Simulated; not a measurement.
# BSi2H2F: results and run times by method

BSi2H2F (SMILES F[Si]B=[SiH2]) has 6 atoms, and is taken here as neutral and with spin multiplicity 1. A run at the r²SCAN-D4/def2-SVP level (74 basis functions) finished in 1.5 s, on 1 thread of an Intel Xeon Platinum 8488C (Sapphire Rapids). Every run below took under ten seconds.

Neighbour distances: Si–F 1.64 Å, B–Si 1.78 to 1.83 Å, Si–H 1.49 Å. Single points, run with an electronic-structure code. Each one ran with 1 thread of an Intel Xeon Platinum 8488C (Sapphire Rapids).

| Method | Basis | Energy (hartree) | HOMO–LUMO gap (eV) | Wall time | Notes |
| --- | --- | --- | --- | --- | --- |
| r²SCAN-D4 | def2-SVP (74 functions) | −704.36863 | 1.80 | 1.5 s | no search from other starts |
| HF | STO-3G (30 functions) | −694.51317 | – | 0.16 s |  |

No cost ratio is given, since the runs differ in settings.

The r²SCAN-D4/def2-SVP run was launched with `dft run input.yaml --threads 1 --pin off --max-ram 2610MiB --events-out events.jsonl --progress --plain --runs-dir runs`.

Each time is the wall time of a single run on a shared host, where other jobs can slow it. The program was a development build of December 2026, and later builds may differ in speed. Unless noted, its times include a search for a lower state from other starts. The results hold for the settings shown, and need not be converged.
